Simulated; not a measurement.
# What PBE and HSE06 cost for Ba7Zr8SnO24

The system is a supercell of composition Ba7Zr8SnO24 with a charge of +2 per cell. A run at the HSE06 level (40 atoms, 1×1×1 shifted k mesh) took 1.9 min, on 7 threads of an Arm Neoverse V2. Every run below took under five minutes.

Cell: 40 atoms, edges of 8.362 Å, angles of 90°, 14.62 Å³ per atom. Single points with forces, populations and analysis of states, computed with an electronic-structure code. Settings: a 1×1×1 shifted k mesh; no spin polarisation; symmetry off.

| Method | Basis | Gap (eV) | Largest force (eV/Å) | Wall time | Hardware |
| --- | --- | --- | --- | --- | --- |
| PBE | PAW, 420 eV | 2.22 | 0.263 | 24 s | 2 threads, AMD EPYC 7R13 (Zen 3) |
| r²SCAN | PAW, 500 eV | 2.59 | 0.185 | 43 s | 2 threads, AMD EPYC 7R13 (Zen 3) |
| HSE06 | PAW, 420 eV | 3.62 | 0.378 | 1.9 min | 7 threads, Arm Neoverse V2 |
| PBE0 | PAW, 420 eV | 4.38 | 0.380 | 24 s | 1 × NVIDIA H100 + 2 threads, AMD EPYC 7R13 (Zen 3) |

No ratio to PBE is drawn for r²SCAN, HSE06 or PBE0, since the runs differ in hardware or settings. The gap is 1.40 eV wider with HSE06 than with PBE.

The HSE06 run was launched with `dft run in.yaml --threads 7 --pin off --max-ram 13300MiB --runs-dir r --events-out ev --progress --plain`.

Times are wall-clock times, each measured once on a shared host, where other jobs can slow it. Other jobs may have used the GPU too. The times of the program are those of a development build of December 2026. Gaps lie between the cell's highest filled and lowest empty level on the k mesh. The 1×1×1 mesh is coarse, and a denser one would cost more. The results hold for the settings shown, and need not be converged.
